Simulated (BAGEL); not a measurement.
# Timings for CH3BNO2: HF, B3LYP and more

CH3BNO2 (SMILES N#C[BH-](O)O) has 8 atoms, and is taken here with a charge of −1 and with spin multiplicity 1. A run at the B3LYP/cc-pVDZ level (85 basis functions) needed 6.9 s in BAGEL, on 1 thread of an Arm Neoverse V1. Every run below took under ten seconds.

Neighbour distances include: C–N 1.15 Å, B–O 1.50 Å, B–C 1.59 Å, O–H 0.96 Å. Single points, run with BAGEL 1.2.2. Settings: cc-pVDZ (85 functions); density fitting with qzvpp-jkfit. Hardware for each run: 1 thread of an Arm Neoverse V1.
- HF: 1.1 s; energy −268.60084 hartree, HOMO–LUMO gap 15.72 eV
- B3LYP: 6.9 s; energy −270.09488 hartree, HOMO–LUMO gap 7.60 eV
- PBE0: 6.9 s; energy −269.78652 hartree, HOMO–LUMO gap 8.18 eV

No ratio to HF is drawn for B3LYP or PBE0, because of a very short run.

The B3LYP run was launched with `BAGEL_NUM_THREADS=1 BAGEL dft.json > dft.out`.

Each time is the wall time of a single run on a shared host, where other jobs can slow it. The results hold for the settings shown, and need not be converged.
